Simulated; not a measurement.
# How long does r²SCAN take for C2H5F3N2Si2?

C2H5F3N2Si2 (SMILES N#C[SiH2]N([SiH3])C(F)(F)F) has 14 atoms, and is taken here as neutral and with spin multiplicity 1. A run at the r²SCAN-D4/def2-SVP level (159 basis functions) took 7.8 s, on 2 threads of an Intel Xeon at 2.5 GHz (Skylake/Cascade Lake). Every run below took under ten seconds.

Neighbour distances include: Si–N 1.75 to 1.76 Å, Si–C 1.87 Å, C–F 1.34 to 1.36 Å, C–N 1.14 to 1.36 Å. Single points, run with an electronic-structure code. Each run used 2 threads of an Intel Xeon at 2.5 GHz (Skylake/Cascade Lake).
- r²SCAN-D4 (def2-SVP, 159 functions; no search from other starts): 7.8 s; energy −1066.43957 hartree, HOMO–LUMO gap 6.04 eV
- HF (STO-3G, 58 functions): 1.4 s; energy −1050.58895 hartree

No cost ratio is given, since the runs differ in settings.

The r²SCAN-D4/def2-SVP run was launched with `dft run input.yaml --threads 2 --pin off --max-ram 5220MiB --events-out events.jsonl --progress --plain --runs-dir runs`.

Each time is the wall time of a single run on a shared host, where other jobs can slow it. The program was a development build of December 2026, and later builds may differ in speed. Unless noted, its times include a search for a lower state from other starts. Results belong to these settings; their convergence is not shown here.
